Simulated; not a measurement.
How long does CCSD(T) take for ScSiNH6O2?

ScSiNH6O2 (SMILES [NH2][Sc]([OH])[O][SiH3]) has 11 atoms, and is taken here as neutral and with spin multiplicity 1. A run at the CCSD(T)/def2-TZVPP level (283 basis functions) took 8.5 s, on one NVIDIA H100 GPU and 2 threads of an AMD EPYC 7R13 (Zen 3). Every run below took under ten seconds.

Neighbour distances include: Sc–O 1.87 to 1.91 Å, Sc–N 1.98 Å, Si–O 1.62 Å, Si–H 1.49 Å. Single points, computed with an electronic-structure code. Hardware for each run: one NVIDIA H100 GPU and 2 threads of an AMD EPYC 7R13 (Zen 3).

Method      Basis                       Energy (hartree)  Correlation energy (hartree)  HOMO–LUMO gap (eV)  Dipole (D)  Wall time  Notes
LDA         def2-TZVPP (283 functions)  −1254.67090       –                             3.32                –           2.5 s
BLYP-D4     def2-TZVPP (283 functions)  −1259.31874       –                             3.22                –           2.6 s
B97M-V      def2-TZVPP (283 functions)  −1259.00154       –                             3.76                –           3.4 s
r²SCAN-D4   def2-TZVPP (283 functions)  −1259.16613       –                             3.94                1.65        3.1 s      also forces
HSE06-D4    def2-TZVPP (283 functions)  −1258.76315       –                             4.78                –           4.1 s
PBE0-D4     def2-TZVPP (283 functions)  −1258.78851       –                             5.56                –           2.3 s
r²SCANh-D4  def2-TZVPP (283 functions)  −1259.14390       –                             4.76                –           4.8 s
PBE-QIDH    def2-TZVPP (283 functions)  −1258.56590       –                             –                   –           3.2 s      13 frozen orbitals
MP2         def2-QZVPP (514 functions)  −1257.96756       −1.23209                      –                   –           4.1 s      13 frozen orbitals
RPA@PBE     def2-TZVPP (283 functions)  −1258.40306       −1.80097                      –                   –           4.3 s      13 frozen orbitals
CCSD(T)     def2-TZVPP (283 functions)  −1257.90734       −1.20510                      –                   –           8.5 s      13 frozen orbitals

No ratio to LDA/def2-TZVPP is drawn for the higher levels, because of different settings or a GPU on a shared host.

The CCSD(T)/def2-TZVPP run was launched with:
    dft run in.yaml --threads 2 --pin off --events-out ev --progress --plain --max-ram 20480MiB --backend cuda --devices 0, --max-vram 18GiB

Each time is the wall time of a single run on a host shared with other jobs, which makes it rough. Other jobs may have used the GPU too. The program was a development build of December 2026, and later builds may differ in speed. Unless noted, its times include a search for a lower state from other starts. The results hold for the settings shown, and need not be converged.
